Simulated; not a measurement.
How long does CCSD(T) take for C2H8BFO?

C2H8BFO has 13 atoms, and is taken here as neutral and with spin multiplicity 1. A run at the CCSD(T)/def2-TZVPP level (267 basis functions) needed 44 s, on 8 threads of a virtual AMD Turin. Every run below took under a minute.

Neighbour distances include: B–O 1.38 Å, B–C 1.56 to 1.57 Å, F–H 0.94 Å, O–H 0.96 Å. No bond of normal length joins C2H7BO and HF, which come within 1.67 Å. The geometry need not be a minimum. Single points, computed with an electronic-structure code. Hardware for each run: 8 threads of a virtual AMD Turin.

Method     Basis                       Energy (hartree)  Correlation energy (hartree)  HOMO–LUMO gap (eV)  Wall time  Notes
BLYP-D4    def2-TZVPP (267 functions)  −281.07621        –                             –                   1.1 s
PBE-D4     def2-TZVPP (267 functions)  −280.81685        –                             –                   1.1 s
B97M-V     def2-TZVPP (267 functions)  −281.10190        –                             –                   2.4 s
r²SCAN-D4  def2-TZVPP (267 functions)  −281.00175        –                             –                   1.5 s
HF         STO-3G (33 functions)       −275.75720        –                             –                   0.20 s
B3LYP-D4   def2-TZVPP (267 functions)  −281.17650        –                             –                   1.2 s
PBE0-D4    def2-TZVPP (267 functions)  −280.84088        –                             9.20                1.3 s
ωB97M-V    def2-TZVPP (267 functions)  −281.03150        –                             –                   2.4 s
B2PLYP     def2-TZVPP (267 functions)  −280.94261        –                             –                   2.1 s      5 frozen orbitals
MP2        def2-QZVPP (525 functions)  −280.64306        −1.04804                      –                   7.5 s      5 frozen orbitals
RPA@PBE    def2-TZVPP (267 functions)  −281.09803        −1.56572                      –                   2.1 s      5 frozen orbitals
CCSD(T)    def2-TZVPP (267 functions)  −280.62757        −1.04585                      –                   44 s       5 frozen orbitals

At the same numerical settings on the same kind of machine, B2PLYP/def2-TZVPP took about 1.9 times as long as PBE-D4/def2-TZVPP, RPA@PBE/def2-TZVPP about 1.9 times and CCSD(T)/def2-TZVPP about 40 times. No ratio to PBE-D4/def2-TZVPP is drawn for MP2/def2-QZVPP, since the runs differ in settings.

The CCSD(T)/def2-TZVPP run was launched with:
    dft run in.yaml --threads 8 --pin off --events-out ev --progress --plain --max-ram 19148MiB

Times are wall-clock times, each measured once on a host shared with other jobs, which makes it rough. The times of the program are those of a development build of December 2026. Unless noted, its times include a search for a lower state from other starts. The results hold for the settings shown, and need not be converged.
